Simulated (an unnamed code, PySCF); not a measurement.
# Timings for C3H6BrGeN: r²SCAN and more

C3H6BrGeN (SMILES [NH2][GeH]([Br])[C]1=CC1) has 12 atoms, and is taken here as neutral and with spin multiplicity 1.

Neighbour distances include: Ge–Br 2.27 Å, Ge–N 1.81 Å, Ge–C 1.93 Å, C–C 1.30 to 1.52 Å. Single points, computed with the unnamed code. Each run used 4 threads of an Arm Neoverse V2.

| Method | Basis | Energy (hartree) | Wall time | Notes |
| --- | --- | --- | --- | --- |
| r²SCAN-D4 | def2-SVP (150 functions) | −4822.99155 | 1.8 s | no search from other starts |
| HF | STO-3G (62 functions) | −4765.83983 | 0.28 s |  |

No ratio is drawn from the two times, since the runs differ in settings.

Neighbour distances include: Ge–Br 2.27 Å, Ge–N 1.81 Å, Ge–C 1.93 Å, C–C 1.30 to 1.52 Å. NMR calculation with field gradients, run with PySCF 2.14.0 (with in-house routines). Settings: pcSseg-1 (180 functions); density fitting; PBE0. Result: mean C shielding 96.6 ppm, mean H shielding 28.78 ppm, HOMO–LUMO gap 6.44 eV.

The r²SCAN-D4/def2-SVP run was launched with `dft run input.yaml --threads 4 --pin off --max-ram 7830MiB --events-out events.jsonl --progress --plain --runs-dir runs`.

Times are wall-clock times, each measured once on a shared host, where other jobs can slow it. The unnamed code was a development build of December 2026, and later builds may differ in speed. Unless noted, its times include a search for a lower state from other starts. The results hold for the settings shown, and need not be converged.
